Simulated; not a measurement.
# Timings for C7H3F5: r²SCANh and B3LYP

C7H3F5 (SMILES Cc1c(F)c(F)c(F)c(F)c1F) has 15 atoms, and is taken here as neutral and with spin multiplicity 3, which need not be its ground state. A run at the B3LYP-D4/def2-TZVP level (390 basis functions) took 5.6 min, on 2 threads of an Arm Neoverse V2. Every run below took under ten minutes.

Neighbour distances: C–F 1.32 to 1.33 Å, C–C 1.38 to 1.49 Å, C–H 1.09 Å. Single point with forces, run with an electronic-structure code. Settings: def2-SVPD (279 functions); unrestricted. r²SCANh-D4 took 19 s on one NVIDIA H100 GPU and 4 threads of an AMD EPYC 7R13 (Zen 3). Result: energy −766.64154 hartree, dipole 2.05 D.

Another geometry was used too. Neighbour distances: C–F 1.33 to 1.34 Å, C–C 1.39 to 1.50 Å, C–H 1.09 Å. Single point with forces, computed with an electronic-structure code. Settings: def2-TZVP (390 functions); unrestricted. B3LYP-D4 took 5.6 min on 2 threads of an Arm Neoverse V2. Result: energy −767.91210 hartree, dipole 1.94 D.

The B3LYP-D4/def2-TZVP run was launched with `dft run input.yaml --threads 2 --pin off --max-ram 6144MiB --backend cpu --events-out ev --progress --plain --runs-dir out`.

Times are wall-clock times, each measured once on a host shared with other jobs, which makes it rough. Other jobs may have used the GPU too. The times of the program are those of a development build of December 2026. Unless noted, its times include a search for a lower state from other starts. The results hold for the settings shown, and need not be converged.
